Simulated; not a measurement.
# What HF and r²SCAN cost for InSi2H5

InSi2H5 has 8 atoms, and is taken here as neutral and with spin multiplicity 3, which need not be its ground state. A run at the r²SCAN-D4/def2-SVP level (87 basis functions) finished in 1.6 s, on 2 threads of an Intel Xeon 6975P-C (Granite Rapids).

Neighbour distances: In–Si 2.79 to 3.05 Å, Si–Si 2.55 Å, Si–H 1.48 to 1.52 Å. Single points, computed with an electronic-structure code. Settings: unrestricted. Each one ran with 2 threads of an Intel Xeon 6975P-C (Granite Rapids).

| Method | Basis | Energy (hartree) | Wall time | Notes |
| --- | --- | --- | --- | --- |
| r²SCAN-D4 | def2-SVP (87 functions) | −771.86645 | 1.6 s | no search from other starts; core potential |
| HF | STO-3G (50 functions) | −6256.80392 | 0.84 s |  |

No cost ratio is given, since the runs differ in settings.

The r²SCAN-D4/def2-SVP run was launched with `dft run input.yaml --threads 2 --pin off --max-ram 4350MiB --events-out events.jsonl --progress --plain --runs-dir runs`.

Times are wall-clock times, each measured once on a shared host, where other jobs can slow it. The program was a development build of December 2026, and later builds may differ in speed. Unless noted, its times include a search for a lower state from other starts. The results hold for the settings shown, and need not be converged.
